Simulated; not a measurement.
# Timings for IrSe2: PBE and r²SCAN

The system is a periodic cell of composition IrSe2. A relaxation of cell and atoms at the r²SCAN level (24 atoms, 2×8×6 k mesh) took 9.6 min, on 4 threads of an Intel Xeon Platinum 8488C (Sapphire Rapids).

Starting cell: 24 atoms, space group Pnma, edges of 21.158, 3.766 and 5.986 Å, angles of 90°, 19.87 Å³ per atom. Relaxations of cell and atoms, run with an electronic-structure code. Settings: no spin polarisation.
- PBE (plane waves to 420 eV with PAW; 2×10×6 mesh): 9.5 min on 8 threads of an Arm Neoverse V1; relaxed volume 20.23 Å³/atom, gap 0.06 eV
- r²SCAN (plane waves to 500 eV with PAW; 2×8×6 mesh): 9.6 min on 4 threads of an Intel Xeon Platinum 8488C (Sapphire Rapids); relaxed volume 19.82 Å³/atom, gap 0.24 eV

No ratio is drawn from the two times, since the runs differ in hardware and settings.

The r²SCAN run was launched with `dft run input.yaml --threads 4 --pin off --max-ram 8192MiB --backend cpu --events-out ev --progress --plain --runs-dir out`.

Times are wall-clock times, each measured once on a host shared with other jobs, which makes it rough. The program was a development build of December 2026, and later builds may differ in speed. Gaps are read on the k mesh, which can miss the band edges. Results belong to these settings; their convergence is not shown here.
